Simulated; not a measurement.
The cost of calculations on C6H4OSe

C6H4OSe (SMILES C#Cc1coc([SeH])c1) has 12 atoms, and is taken here as neutral and with spin multiplicity 1. A run at the CCSD(T)/def2-SVP level (150 basis functions) needed 79 s, on 2 threads of an Intel Xeon at 2.7 GHz. Every run below took under five minutes.

Neighbour distances include: C–Se 1.90 Å, C–O 1.35 to 1.37 Å, C–C 1.21 to 1.44 Å, Se–H 1.48 Å. Single points, computed with an electronic-structure code. Each run used 2 threads of an Intel Xeon at 2.7 GHz.

Method   Basis                       Energy (hartree)  Correlation energy (hartree)  Wall time  Notes
MP2      def2-TZVPP (321 functions)  −2705.67805       −1.42782                      21 s       16 frozen orbitals
CCSD(T)  def2-SVP (150 functions)    −2704.87032       −1.26234                      79 s       16 frozen orbitals

No cost ratio is given, since the runs differ in settings.

Another geometry was used too. Neighbour distances include: C–Se 1.90 Å, C–O 1.34 to 1.35 Å, C–C 1.20 to 1.42 Å, Se–H 1.45 Å. Single point, computed with an electronic-structure code. Settings: def2-SVP (150 functions); no search from other starts. r²SCAN-D4 took 3.3 s on 2 threads of an Intel Xeon at 2.7 GHz. Result: energy −2707.02260 hartree.

The CCSD(T)/def2-SVP run was launched with:
    dft run input.yaml --threads 2 --pin off --max-ram 5220MiB --events-out events.jsonl --progress --plain --runs-dir runs

Each time is the wall time of a single run on a host shared with other jobs, which makes it rough. The times of the program are those of a development build of December 2026. Unless noted, its times include a search for a lower state from other starts. Results belong to these settings; their convergence is not shown here.
